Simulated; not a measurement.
The cost of calculations on C3H4N

C3H4N has 8 atoms, and is taken here with a charge of −1 and with spin multiplicity 1. A run at the CCSD(T)/def2-TZVPPD level (216 basis functions) took 93 s, on 2 threads of an Arm Neoverse V1. Every run below took under five minutes.

Neighbour distances: C–N 1.17 to 1.38 Å, C–C 1.34 Å, C–H 1.09 to 1.10 Å, H–H 0.77 Å. No bond of normal length joins C3H2N and H2, which come within 2.36 Å. Single points, computed with an electronic-structure code. Settings: def2-TZVPPD (216 functions). Hardware for each run: 2 threads of an Arm Neoverse V1.

Method     Energy (hartree)  Correlation energy (hartree)  HOMO–LUMO gap (eV)  Wall time  Notes
PBE-D4     −171.21853        –                             –                   2.4 s
r²SCAN-D4  −171.32717        –                             –                   4.3 s
B3LYP-D4   −171.45174        –                             –                   3.5 s
PBE0-D4    −171.21863        –                             4.85                3.2 s
ωB97M-V    −171.35914        –                             –                   10 s
CCSD(T)    −171.06794        −0.75624                      –                   93 s       4 frozen orbitals

With matching settings and hardware, r²SCAN-D4 took about 1.8 times as long as PBE-D4, ωB97M-V about 4.2 times and CCSD(T) about 39 times.

The CCSD(T) run was launched with:
    dft run in.yaml --threads 2 --pin off --events-out ev --progress --plain --max-ram 4352MiB

Times are wall-clock times, each measured once on a host shared with other jobs, which makes it rough. The times of the program are those of a development build of December 2026. Unless noted, its times include a search for a lower state from other starts. The results hold for the settings shown, and need not be converged.
